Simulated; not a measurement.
# Timings for Au3O: PBE, RPA@PBE and more

Au3O has 4 atoms, and is taken here with a charge of +1 and with spin multiplicity 3, which need not be its ground state. A run at the RPA@PBE/def2-TZVP level (151 basis functions) finished in 8.5 s, on 4 threads of an Arm Neoverse V2, building on an earlier run.

Neighbour distances: Au–Au 2.69 to 3.08 Å, Au–O 2.06 Å. Single points, run with an electronic-structure code. Settings: def2-TZVP (151 functions); unrestricted; no search from other starts; core potential; started from an earlier run. Hardware for each run: 4 threads of an Arm Neoverse V2.

| Method | Energy (hartree) | Correlation energy (hartree) | Wall time | Notes |
| --- | --- | --- | --- | --- |
| PBE-D4 | −482.18044 | – | 4.4 s |  |
| B97M-V | −482.06344 | – | 15 s |  |
| r²SCAN-D4 | −482.26192 | – | 9.0 s |  |
| HF | −478.97168 | – | 2.6 s |  |
| PBE0-D4 | −482.01975 | – | 7.5 s |  |
| r²SCAN0-D4 | −482.05402 | – | 11 s |  |
| ωB97M-V | −481.82344 | – | 55 s |  |
| B2PLYP | −481.47106 | – | 9.0 s | 1 frozen orbital |
| RPA@PBE | −480.79265 | −1.97026 | 8.5 s | 1 frozen orbital |

No ratio to PBE-D4 is drawn for the higher levels, because of a start from an earlier run. ⟨S²⟩ of the unrestricted determinant reaches 2.19, against 2.00 for a pure spin state.

The RPA@PBE run was launched with `dft run in.yaml --threads 4 --pin off --events-out ev --progress --plain --max-ram 3916MiB`.

Times are wall-clock times, each measured once on a shared host, where other jobs can slow it. The times of the program are those of a development build of December 2026. Results belong to these settings; their convergence is not shown here.
